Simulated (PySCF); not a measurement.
# What B97-D and PBE0 cost for C4H4ClF

C4H4ClF (SMILES FC(Cl)C1=CC1) has 10 atoms, and is taken here as neutral and with spin multiplicity 1. An NMR calculation at the PBE0/pcSseg-1 level (129 basis functions) needed 9.9 s in PySCF, on 1 thread of an Intel Xeon Platinum 8488C (Sapphire Rapids).

Neighbour distances: C–Cl 1.81 Å, C–F 1.36 Å, C–C 1.30 to 1.50 Å, C–H 1.06 to 1.10 Å. NMR calculations with field gradients, computed with PySCF 2.14.0 (with in-house routines). Settings: density fitting. Each run used 1 thread of an Intel Xeon Platinum 8488C (Sapphire Rapids).
- B97-D (STO-3G, 38 functions): 3.9 s; mean C shielding 160.4 ppm, mean H shielding 29.84 ppm, HOMO–LUMO gap 5.37 eV
- PBE0 (pcSseg-1, 129 functions): 9.9 s; mean C shielding 96.6 ppm, mean H shielding 27.38 ppm, HOMO–LUMO gap 6.65 eV

No cost ratio is given, since the runs differ in settings.

Times are wall-clock times, each measured once on a shared host, where other jobs can slow it. Results belong to these settings; their convergence is not shown here.
